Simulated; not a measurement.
# Timings for CH3AlBrGa: HF and r²SCAN

CH3AlBrGa has 7 atoms, and is taken here as neutral and with spin multiplicity 1. A run at the r²SCAN-D4/def2-SVP level (111 basis functions) took 1.8 s, on 2 threads of an Intel Xeon at 2.7 GHz.

Neighbour distances include: Ga–Br 2.84 Å, Al–Br 2.52 Å, C–Br 2.16 Å, Ga–C 2.23 Å. Single points, computed with an electronic-structure code. Hardware for each run: 2 threads of an Intel Xeon at 2.7 GHz.
- r²SCAN-D4 (def2-SVP, 111 functions; no search from other starts): 1.8 s; energy −4780.58168 hartree
- HF (STO-3G, 53 functions): 2.1 s; energy −4723.62971 hartree

No cost ratio is given, since the runs differ in settings.

The r²SCAN-D4/def2-SVP run was launched with `dft run input.yaml --threads 2 --pin off --max-ram 4350MiB --events-out events.jsonl --progress --plain --runs-dir runs`.

Times are wall-clock times, each measured once on a host shared with other jobs, which makes it rough. The times of the program are those of a development build of December 2026. Unless noted, its times include a search for a lower state from other starts. The results hold for the settings shown, and need not be converged.
